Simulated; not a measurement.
# CH4GeSn at 2 levels of theory: results, times and hardware

CH4GeSn (SMILES [CH2]1[GeH]=[SnH]1) has 7 atoms, and is taken here as neutral and with spin multiplicity 3, which need not be its ground state. A run at the r²SCAN-D4/def2-SVP level (92 basis functions) needed 3.6 s, on 2 threads of an Intel Xeon at 2.7 GHz. Every run below took under ten seconds.

Neighbour distances include: Sn–Ge 2.77 Å, Sn–C 2.35 Å, Ge–C 2.02 Å, Sn–H 1.79 Å. Single points, computed with an electronic-structure code. Settings: unrestricted. Each run used 2 threads of an Intel Xeon at 2.7 GHz.
- r²SCAN-D4 (def2-SVP, 92 functions; no search from other starts; core potential): 3.6 s; energy −2331.46897 hartree
- HF (STO-3G, 54 functions): 4.8 s; energy −8054.63354 hartree

No ratio is drawn from the two times, since the runs differ in settings.

The r²SCAN-D4/def2-SVP run was launched with `dft run input.yaml --threads 2 --pin off --max-ram 4350MiB --events-out events.jsonl --progress --plain --runs-dir runs`.

Times are wall-clock times, each measured once on a shared host, where other jobs can slow it. The program was a development build of December 2026, and later builds may differ in speed. Unless noted, its times include a search for a lower state from other starts. The results hold for the settings shown, and need not be converged.
